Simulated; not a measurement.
# CH3B2F at 6 levels of theory: results, times and hardware

CH3B2F has 7 atoms, and is taken here as neutral and with spin multiplicity 1. A run at the CCSD(T)/def2-TZVPP level (166 basis functions) took 13 s, on 2 threads of an Intel Xeon 6975P-C (Granite Rapids).

Neighbour distances: B–F 1.34 Å, B–C 1.38 to 1.53 Å, C–H 1.08 Å, B–H 1.18 to 1.20 Å. Single points, run with an electronic-structure code. Settings: def2-TZVPP (166 functions). Each one ran with 2 threads of an Intel Xeon 6975P-C (Granite Rapids).

| Method | Energy (hartree) | Correlation energy (hartree) | HOMO–LUMO gap (eV) | Wall time | Notes |
| --- | --- | --- | --- | --- | --- |
| PBE-D4 | −189.29172 | – | – | 1.1 s |  |
| r²SCAN-D4 | −189.42514 | – | – | 2.0 s |  |
| B3LYP-D4 | −189.54835 | – | – | 1.2 s |  |
| PBE0-D4 | −189.30826 | – | 5.89 | 1.2 s |  |
| ωB97M-V | −189.45844 | – | – | 3.7 s |  |
| CCSD(T) | −189.14840 | −0.64261 | – | 13 s | 4 frozen orbitals |

On like hardware and at like settings, r²SCAN-D4 took about 1.9 times as long as PBE-D4, ωB97M-V about 3.5 times and CCSD(T) about 12 times.

The CCSD(T) run was launched with `dft run in.yaml --threads 2 --pin off --events-out ev --progress --plain --max-ram 4352MiB`.

Each time is the wall time of a single run on a shared host, where other jobs can slow it. The times of the program are those of a development build of December 2026. Unless noted, its times include a search for a lower state from other starts. Results belong to these settings; their convergence is not shown here.
